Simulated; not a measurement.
# How long does r²SCAN take for MnC?

The system is a crystal of composition MnC. A run at the r²SCAN level (4 atoms, 12×12×8 k mesh) finished in 4.5 s, on 1 thread of an Intel Xeon 6975P-C (Granite Rapids). Every run below took under ten seconds.

Starting cell: 4 atoms, space group P6_3/mmc, edges of 2.738, 2.738 and 4.875 Å, angles of 90°, 90° and 120°, 7.91 Å³ per atom. Relaxation of cell and atoms, computed with an electronic-structure code. Further output: fields on a grid. Settings: plane waves to 420 eV with PAW; a 12×12×8 k mesh; no spin polarisation. PBE took 8.6 s on 1 thread of an Intel Xeon 6975P-C (Granite Rapids). Result: relaxed volume 7.91 Å³/atom, no gap.

Another cell: 4 atoms, space group P6_3/mmc, edges of 2.740, 2.740 and 4.869 Å, angles of 90°, 90° and 120°, 7.91 Å³ per atom. Single point with forces and stress, run with an electronic-structure code. Settings: plane waves to 500 eV with PAW; a 12×12×8 k mesh; no spin polarisation. r²SCAN took 4.5 s on 1 thread of an Intel Xeon 6975P-C (Granite Rapids). Result: no gap, pressure −5.2 GPa.

The r²SCAN run was launched with `dft run input.yaml --threads 1 --pin off --max-ram 2560MiB --backend cpu --events-out ev --progress --plain --runs-dir out`.

Each time is the wall time of a single run on a host shared with other jobs, which makes it rough. The program was a development build of December 2026, and later builds may differ in speed. Results belong to these settings; their convergence is not shown here.
